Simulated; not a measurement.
# The cost of calculations on AgSnSiH4

AgSnSiH4 has 7 atoms, and is taken here as neutral and with spin multiplicity 2. A run at the r²SCAN-D4/def2-SVP level (95 basis functions) took 4.5 s, on 2 threads of an Intel Xeon at 2.7 GHz. Every run below took under a minute.

Neighbour distances include: Ag–Sn 3.34 Å, Sn–Si 2.48 Å, Ag–Si 2.54 Å, Ag–H 1.53 to 1.62 Å. Single points, computed with an electronic-structure code. Settings: unrestricted. Each run used 2 threads of an Intel Xeon at 2.7 GHz.

| Method | Basis | Energy (hartree) | Wall time | Notes |
| --- | --- | --- | --- | --- |
| r²SCAN-D4 | def2-SVP (95 functions) | −653.05255 | 4.5 s | no search from other starts; core potential |
| HF | STO-3G (67 functions) | −11397.70176 | 16 s |  |

No ratio is drawn from the two times, since the runs differ in settings.

The r²SCAN-D4/def2-SVP run was launched with `dft run input.yaml --threads 2 --pin off --max-ram 4350MiB --events-out events.jsonl --progress --plain --runs-dir runs`.

Each time is the wall time of a single run on a host shared with other jobs, which makes it rough. The program was a development build of December 2026, and later builds may differ in speed. Unless noted, its times include a search for a lower state from other starts. The results hold for the settings shown, and need not be converged.
